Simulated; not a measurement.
# How long does RPA@HF take for C2CuN2?

C2CuN2 has 5 atoms, and is taken here as neutral and with spin multiplicity 2. A run at the RPA@HF/def2-TZVP level (169 basis functions) finished in 12 s, on 4 threads of an Arm Neoverse V2.

Neighbour distances: Cu–C 1.86 Å, C–N 1.17 Å. Single points, computed with an electronic-structure code. Settings: no search from other starts. Hardware for each run: 4 threads of an Arm Neoverse V2.
- PBE-D4 (def2-TZVPD, 196 functions; unrestricted; started from an earlier run): 7.0 s; energy −1825.78504 hartree
- r²SCAN-D4 (def2-TZVPD, 196 functions; unrestricted; started from an earlier run): 17 s; energy −1826.12407 hartree
- PBE0-D4 (def2-TZVPD, 196 functions; unrestricted; started from an earlier run): 9.5 s; energy −1825.76745 hartree
- RPA@HF (def2-TZVP, 169 functions; no frozen orbitals; restricted open-shell): 12 s; energy −1825.06140 hartree, correlation energy −1.42891 hartree

No ratio to PBE-D4/def2-TZVPD is drawn for r²SCAN-D4/def2-TZVPD, PBE0-D4/def2-TZVPD or RPA@HF/def2-TZVP, because of different settings or a start from an earlier run.

The RPA@HF/def2-TZVP run was launched with `dft run in.yaml --threads 4 --pin off --events-out ev --progress --plain --max-ram 3916MiB`.

Times are wall-clock times, each measured once on a host shared with other jobs, which makes it rough. The times of the program are those of a development build of December 2026. Results belong to these settings; their convergence is not shown here.
